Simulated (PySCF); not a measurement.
# How long does PBE0 take for C7H14GeS?

C7H14GeS (SMILES C=C(C)[CH]1C[CH](SC)[GeH2]1) has 23 atoms, and is taken here as neutral and with spin multiplicity 1. An NMR calculation at the PBE0/6-31G* level (176 basis functions) needed 60 s in PySCF, on 1 thread of an Arm Neoverse N1. Every run below took under five minutes.

Neighbour distances include: Ge–C 2.01 Å, C–S 1.81 Å, C–C 1.32 to 1.55 Å, Ge–H 1.51 to 1.52 Å. NMR calculation, run with PySCF 2.14.0 (with in-house routines). Settings: 6-31G* (176 functions); density fitting. PBE0 took 60 s on 1 thread of an Arm Neoverse N1. Result: mean C shielding 136.7 ppm, mean H shielding 29.36 ppm, HOMO–LUMO gap 6.14 eV.

The geometry is the same as above. Single point, run with PySCF 2.14.0 (with in-house routines). Settings: 6-31G* (176 functions); density fitting. TPSS took 75 s on 1 thread of an Arm Neoverse N1. Result: energy −2750.05053 hartree, HOMO–LUMO gap 4.37 eV, dipole 1.60 D.

Each time is the wall time of a single run on a shared host, where other jobs can slow it. The results hold for the settings shown, and need not be converged.
